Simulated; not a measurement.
# C2H2FIO2 at 11 levels of theory: results, times and hardware

C2H2FIO2 (SMILES FC1(I)OCO1) has 8 atoms, and is taken here as neutral and with spin multiplicity 1. A run at the CCSD(T)/def2-TZVPP level (233 basis functions) took 5.4 min, on 4 threads of an Arm Neoverse V1. Every run below took under ten minutes.

Neighbour distances: C–I 2.17 Å, C–F 1.33 Å, C–O 1.38 to 1.42 Å, C–H 1.09 Å. Single points, computed with an electronic-structure code. Settings: core potential. Each run used 4 threads of an Arm Neoverse V1.

| Method | Basis | Energy (hartree) | Correlation energy (hartree) | HOMO–LUMO gap (eV) | Dipole (D) | Wall time | Notes |
| --- | --- | --- | --- | --- | --- | --- | --- |
| BLYP-D4 | def2-TZVPP (233 functions) | −625.41503 | – | 4.17 | – | 1.9 s |  |
| revPBE-D4 | def2-TZVPP (233 functions) | −625.47554 | – | 4.29 | – | 2.1 s |  |
| B97M-V | def2-TZVPP (233 functions) | −625.41549 | – | 4.84 | – | 9.5 s |  |
| r²SCAN-D4 | def2-TZVPP (233 functions) | −625.47521 | – | 4.72 | 2.64 | 5.5 s | also forces |
| HSE06-D4 | def2-TZVPP (233 functions) | −625.17449 | – | 5.59 | – | 3.6 s |  |
| LC-ωPBE | def2-TZVPP (233 functions) | −625.35381 | – | 11.27 | – | 2.7 s |  |
| PBE0-D4 | def2-TZVPP (233 functions) | −625.19054 | – | 6.37 | – | 3.2 s |  |
| PBE-QIDH | def2-TZVPP (233 functions) | −624.98300 | – | – | – | 6.5 s | 9 frozen orbitals |
| MP2 | def2-QZVPP (427 functions) | −624.61008 | −1.78144 | – | – | 22 s | 9 frozen orbitals |
| RPA@PBE | def2-TZVPP (233 functions) | −624.91612 | −2.17933 | – | – | 7.0 s | 9 frozen orbitals |
| CCSD(T) | def2-TZVPP (233 functions) | −624.37154 | −1.55843 | – | – | 5.4 min | 9 frozen orbitals |

On like hardware and at like settings, PBE-QIDH/def2-TZVPP took about 3.3 times as long as BLYP-D4/def2-TZVPP, RPA@PBE/def2-TZVPP about 3.6 times and CCSD(T)/def2-TZVPP about 170 times. No ratio to BLYP-D4/def2-TZVPP is drawn for r²SCAN-D4/def2-TZVPP or MP2/def2-QZVPP, since the runs differ in settings.

The CCSD(T)/def2-TZVPP run was launched with `dft run in.yaml --threads 4 --pin off --events-out ev --progress --plain --max-ram 10444MiB`.

Times are wall-clock times, each measured once on a host shared with other jobs, which makes it rough. The times of the program are those of a development build of December 2026. Unless noted, its times include a search for a lower state from other starts. Results belong to these settings; their convergence is not shown here.
